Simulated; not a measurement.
# PSe3: results and run times by method

PSe3 has 4 atoms, and is taken here with a charge of +1 and with spin multiplicity 1. A run at the PBE0-D4/def2-TZVP level (181 basis functions) finished in 9.5 s, on 4 threads of an Intel Xeon 6975P-C (Granite Rapids). Every run below took under ten seconds.

Neighbour distances: Se–Se 2.44 Å, P–Se 2.11 to 2.27 Å. Single points, run with an electronic-structure code. Settings: def2-TZVP (181 functions); no search from other starts. Each one ran with 4 threads of an Intel Xeon 6975P-C (Granite Rapids).

| Method | Energy (hartree) | HOMO–LUMO gap (eV) | Wall time | Notes |
| --- | --- | --- | --- | --- |
| PBE-D4 | −7544.53177 | – | 1.1 s | started from an earlier run |
| r²SCAN-D4 | −7545.67956 | – | 2.3 s | started from an earlier run |
| PBE0-D4 | −7544.75764 | 1.03 | 9.5 s |  |

No ratio to PBE-D4 is drawn for r²SCAN-D4 or PBE0-D4, because of different settings or a start from an earlier run.

The PBE0-D4 run was launched with `dft run in.yaml --threads 4 --pin off --events-out ev --progress --plain --max-ram 8704MiB`.

Times are wall-clock times, each measured once on a shared host, where other jobs can slow it. The times of the program are those of a development build of December 2026. Results belong to these settings; their convergence is not shown here.
